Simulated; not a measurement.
# Timings for ZnSi2NH7O: HF and r²SCAN

ZnSi2NH7O has 12 atoms, and is taken here as neutral and with spin multiplicity 3, which need not be its ground state. A run at the r²SCAN-D4/def2-SVP level (130 basis functions) finished in 7.2 s, on 2 threads of an Arm Neoverse V1. Every run below took under a minute.

Neighbour distances: Zn–N 2.02 Å, Si–O 1.64 Å, Si–H 1.46 Å, N–H 1.02 Å. No bond of normal length joins ZnNH and Si2H6O, which come within 2.59 Å. Single points, run with an electronic-structure code. Settings: unrestricted. Each run used 2 threads of an Arm Neoverse V1.

| Method | Basis | Energy (hartree) | Wall time | Notes |
| --- | --- | --- | --- | --- |
| r²SCAN-D4 | def2-SVP (130 functions) | −2491.82832 | 7.2 s | no search from other starts |
| HF | STO-3G (53 functions) | −2460.32208 | 14 s |  |

No ratio is drawn from the two times, since the runs differ in settings. ⟨S²⟩ of the unrestricted determinant reaches 2.99, against 2.00 for a pure spin state.

The r²SCAN-D4/def2-SVP run was launched with `dft run input.yaml --threads 2 --pin off --max-ram 6090MiB --events-out events.jsonl --progress --plain --runs-dir runs`.

Each time is the wall time of a single run on a shared host, where other jobs can slow it. The program was a development build of December 2026, and later builds may differ in speed. Unless noted, its times include a search for a lower state from other starts. Results belong to these settings; their convergence is not shown here.
